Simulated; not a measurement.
# How long does CCSD(T) take for CuSiH3F?

CuSiH3F (SMILES F[SiH3].[Cu+]) has 6 atoms, and is taken here with a charge of +1 and with spin multiplicity 1. A run at the CCSD(T)/def2-TZVPPD level (206 basis functions) needed 61 s, on 4 threads of an AMD EPYC 7R43 (Zen 3).

Neighbour distances: Si–F 1.69 Å, Si–H 1.47 Å. No bond of normal length joins Cu and SiH3F, which come within 2.47 Å. Single points, computed with an electronic-structure code. Settings: def2-TZVPPD (206 functions). Hardware for each run: 4 threads of an AMD EPYC 7R43 (Zen 3).

| Method | Energy (hartree) | Correlation energy (hartree) | HOMO–LUMO gap (eV) | Wall time | Notes |
| --- | --- | --- | --- | --- | --- |
| PBE-D4 | −2030.97016 | – | – | 2.8 s |  |
| r²SCAN-D4 | −2031.38056 | – | – | 6.0 s |  |
| B3LYP-D4 | −2031.55673 | – | – | 4.1 s |  |
| PBE0-D4 | −2031.01315 | – | 4.71 | 3.8 s |  |
| ωB97M-V | −2031.33983 | – | – | 10 s |  |
| CCSD(T) | −2029.77315 | −0.82703 | – | 61 s | 15 frozen orbitals |

On like hardware and at like settings, r²SCAN-D4 took about 2.2 times as long as PBE-D4, ωB97M-V about 3.6 times and CCSD(T) about 22 times.

The CCSD(T) run was launched with `dft run in.yaml --threads 4 --pin off --events-out ev --progress --plain --max-ram 9574MiB`.

Each time is the wall time of a single run on a shared host, where other jobs can slow it. The times of the program are those of a development build of December 2026. Unless noted, its times include a search for a lower state from other starts. Results belong to these settings; their convergence is not shown here.
